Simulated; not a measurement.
C3H10GeN2 at 3 levels of theory: results, times and hardware

C3H10GeN2 (SMILES C=C[CH2][GeH]([NH2])[NH2]) has 16 atoms, and is taken here as neutral and with spin multiplicity 1. A run at the CCSD(T)/def2-SVP level (152 basis functions) took 41 s, on 4 threads of an Arm Neoverse V1.

Neighbour distances include: Ge–N 1.84 to 1.85 Å, Ge–C 1.99 Å, C–C 1.34 to 1.49 Å, Ge–H 1.55 Å. Single points, run with an electronic-structure code. Hardware for each run: 4 threads of an Arm Neoverse V1.

Method   Basis                       Energy (hartree)  Correlation energy (hartree)  Wall time  Notes
MP2      def2-TZVPP (343 functions)  −2304.98989       −1.19273                      9.3 s      14 frozen orbitals
CCSD(T)  def2-SVP (152 functions)    −2304.33841       −1.07509                      41 s       14 frozen orbitals

No cost ratio is given, since the runs differ in settings.

Another geometry was used too. Neighbour distances include: Ge–N 1.81 to 1.83 Å, Ge–C 2.02 Å, C–C 1.32 to 1.48 Å, Ge–H 1.51 Å. Single point, computed with an electronic-structure code. Settings: def2-SVP (152 functions); no search from other starts. r²SCAN-D4 took 2.2 s on 4 threads of an Arm Neoverse V1. Result: energy −2306.27011 hartree.

The CCSD(T)/def2-SVP run was launched with:
    dft run input.yaml --threads 4 --pin off --max-ram 7830MiB --events-out events.jsonl --progress --plain --runs-dir runs

Each time is the wall time of a single run on a shared host, where other jobs can slow it. The times of the program are those of a development build of December 2026. Unless noted, its times include a search for a lower state from other starts. The results hold for the settings shown, and need not be converged.
